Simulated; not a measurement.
# The cost of calculations on CH4BFSi

CH4BFSi has 8 atoms, and is taken here as neutral and with spin multiplicity 1. A run at the r²SCAN-D4/def2-SVP level (80 basis functions) finished in 0.81 s, on 2 threads of an Intel Xeon Platinum 8375C (Ice Lake). Every run below took under ten seconds.

Neighbour distances include: Si–F 1.62 Å, Si–C 1.74 Å, B–C 1.36 Å, Si–H 1.45 Å. No bond of normal length joins CH2BFSi, H and H, which come within 0.78 Å. Single points, run with an electronic-structure code. Hardware for each run: 2 threads of an Intel Xeon Platinum 8375C (Ice Lake).

| Method | Basis | Energy (hartree) | Wall time | Notes |
| --- | --- | --- | --- | --- |
| r²SCAN-D4 | def2-SVP (80 functions) | −454.27607 | 0.81 s | no search from other starts |
| HF | STO-3G (28 functions) | −447.52660 | 0.12 s |  |

No ratio is drawn from the two times, since the runs differ in settings.

The r²SCAN-D4/def2-SVP run was launched with `dft run input.yaml --threads 2 --pin off --max-ram 4350MiB --events-out events.jsonl --progress --plain --runs-dir runs`.

Each time is the wall time of a single run on a host shared with other jobs, which makes it rough. The times of the program are those of a development build of December 2026. Unless noted, its times include a search for a lower state from other starts. Results belong to these settings; their convergence is not shown here.
